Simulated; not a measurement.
# How long does CCSD(T) take for C2H8SSi3?

C2H8SSi3 (SMILES C#C[SiH2][SiH2][SiH2]S) has 14 atoms, and is taken here as neutral and with spin multiplicity 1. A run at the CCSD(T)/def2-SVP level (140 basis functions) needed 13 s, on 2 threads of an Intel Xeon 6975P-C (Granite Rapids). Every run below took under a minute.

Neighbour distances include: Si–S 2.17 Å, Si–Si 2.36 Å, Si–C 1.84 Å, C–C 1.22 Å. Single points, run with an electronic-structure code. Hardware for each run: 2 threads of an Intel Xeon 6975P-C (Granite Rapids).
- MP2 (def2-TZVPP, 342 functions; 22 frozen orbitals): 11 s; energy −1345.61824 hartree, correlation energy −0.84880 hartree
- CCSD(T) (def2-SVP, 140 functions; 22 frozen orbitals): 13 s; energy −1345.02065 hartree, correlation energy −0.78665 hartree

No ratio is drawn from the two times, since the runs differ in settings.

Another geometry was used too. Neighbour distances include: Si–S 2.16 Å, Si–Si 2.32 to 2.33 Å, Si–C 1.85 Å, C–C 1.20 Å. Single point, run with an electronic-structure code. Settings: def2-SVP (140 functions); no search from other starts. r²SCAN-D4 took 1.9 s on 2 threads of an Intel Xeon 6975P-C (Granite Rapids). Result: energy −1347.03866 hartree, HOMO–LUMO gap 4.59 eV.

The CCSD(T)/def2-SVP run was launched with `dft run input.yaml --threads 2 --pin off --max-ram 5220MiB --events-out events.jsonl --progress --plain --runs-dir runs`.

Times are wall-clock times, each measured once on a shared host, where other jobs can slow it. The program was a development build of December 2026, and later builds may differ in speed. Unless noted, its times include a search for a lower state from other starts. Results belong to these settings; their convergence is not shown here.
